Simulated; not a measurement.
# How long does B3LYP take for C2H3AlO?

C2H3AlO (SMILES C=[C]1[O][AlH]1) has 7 atoms, and is taken here as neutral and with spin multiplicity 3, which need not be its ground state. A run at the B3LYP-D3(BJ)-ATM/cc-pVTZ level (166 basis functions) needed 7.0 s, on 2 threads of an Arm Neoverse V2.

Neighbour distances include: Al–O 1.73 Å, Al–C 1.85 Å, C–O 1.42 Å, C–C 1.32 Å. Single points, run with an electronic-structure code. Each run used 2 threads of an Arm Neoverse V2.

| Method | Basis | Energy (hartree) | Dipole (D) | Wall time | Notes |
| --- | --- | --- | --- | --- | --- |
| B3LYP-D3(BJ)-ATM | cc-pVTZ (166 functions) | −395.59063 | – | 7.0 s | unrestricted |
| revPBE0-D4 | def2-TZVPD (184 functions) | −395.44843 | 1.77 | 11 s | restricted open-shell; also forces |

No cost ratio is given, since the runs differ in settings.

The B3LYP-D3(BJ)-ATM/cc-pVTZ run was launched with `dft run in.yaml --threads 2 --pin off --events-out ev --progress --plain --max-ram 4352MiB`.

Each time is the wall time of a single run on a host shared with other jobs, which makes it rough. The times of the program are those of a development build of December 2026. Unless noted, its times include a search for a lower state from other starts. Results belong to these settings; their convergence is not shown here.
